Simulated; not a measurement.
# Timings for SnI2: PBE, HSE06 and more

The system is a crystal of composition SnI2. A run at the HSE06 level (6 atoms, 2×2×4 k mesh) took 64 s, on 4 threads of an Arm Neoverse V1.

Cell: 6 atoms, space group P4_2/mnm, edges of 7.568, 7.568 and 4.645 Å, angles of 90°, 44.34 Å³ per atom. Single points with forces and stress, computed with an electronic-structure code. Settings: no spin polarisation.

| Method | Basis | k mesh | Gap (eV) | Pressure (GPa) | Largest force (eV/Å) | Wall time | Hardware | Notes |
| --- | --- | --- | --- | --- | --- | --- | --- | --- |
| PBE | PAW, 420 eV | 2×2×4 | 1.16 | 0.6 | 0.033 | 3.0 s | 4 threads, Arm Neoverse V1 |  |
| r²SCAN | PAW, 500 eV | 4×4×4 | 1.37 | 0.0 | 0.000 | 14 s | 2 threads, Arm Neoverse V2 |  |
| HF | PAW, 420 eV | 2×2×4 | 6.29 | 3.6 | 0.045 | 42 s | 1 × NVIDIA H100 + 2 threads, AMD EPYC 7R13 (Zen 3) | also bands on a path |
| HSE06 | PAW, 420 eV | 2×2×4 | 1.65 | 0.2 | 0.057 | 64 s | 4 threads, Arm Neoverse V1 |  |
| PBE0 | PAW, 420 eV | 2×2×4 | 2.27 | 0.2 | 0.058 | 70 s | 1 × NVIDIA H100 + 2 threads, AMD EPYC 7R13 (Zen 3) | also bands on a path and fields on a grid |

At the same numerical settings on the same kind of machine, HSE06 took about 21 times as long as PBE. No ratio to PBE is drawn for r²SCAN or PBE0, since the runs differ in hardware and settings. From PBE to HSE06 the gap goes from 1.16 to 1.65 eV.

Starting cell: 6 atoms, space group P4_2/mnm, edges of 7.625, 7.625 and 4.696 Å, angles of 90°, 45.51 Å³ per atom. Relaxations of cell and atoms, computed with an electronic-structure code. Settings: a 4×4×6 k mesh; no spin polarisation. Hardware for each run: 4 threads of an Arm Neoverse V1.

| Method | Basis | Relaxed volume (Å³/atom) | Gap (eV) | Wall time | Notes |
| --- | --- | --- | --- | --- | --- |
| LDA | PAW, 420 eV | 40.95 | 0.76 | 29 s |  |
| r²SCAN | PAW, 500 eV | 44.34 | 1.33 | 52 s | also fields on a grid |

No ratio is drawn from the two times, since the runs differ in settings.

The HSE06 run was launched with `dft run input.yaml --threads 4 --pin off --max-ram 4608MiB --backend cpu --events-out ev --progress --plain --runs-dir out`.

Each time is the wall time of a single run on a shared host, where other jobs can slow it. Other jobs may have used the GPU too. The program was a development build of December 2026, and later builds may differ in speed. Gaps are read on the k mesh, which can miss the band edges. The results hold for the settings shown, and need not be converged.
